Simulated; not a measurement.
# The cost of calculations on C3H7F3GaN

C3H7F3GaN has 15 atoms, and is taken here as neutral and with spin multiplicity 1. A run at the r²SCAN-D4/def2-SVP level (165 basis functions) finished in 6.3 s, on 2 threads of an Arm Neoverse V1. Every run below took under ten seconds.

Neighbour distances include: Ga–N 2.19 Å, Ga–C 2.00 to 2.06 Å, C–F 1.33 to 1.37 Å, C–N 1.52 Å. Single points, run with an electronic-structure code. Each run used 2 threads of an Arm Neoverse V1.
- r²SCAN-D4 (def2-SVP, 165 functions; no search from other starts): 6.3 s; energy −2396.81636 hartree, HOMO–LUMO gap 5.90 eV
- HF (STO-3G, 60 functions): 0.75 s; energy −2365.02504 hartree

No cost ratio is given, since the runs differ in settings.

The r²SCAN-D4/def2-SVP run was launched with `dft run input.yaml --threads 2 --pin off --max-ram 5220MiB --events-out events.jsonl --progress --plain --runs-dir runs`.

Each time is the wall time of a single run on a host shared with other jobs, which makes it rough. The times of the program are those of a development build of December 2026. Unless noted, its times include a search for a lower state from other starts. The results hold for the settings shown, and need not be converged.
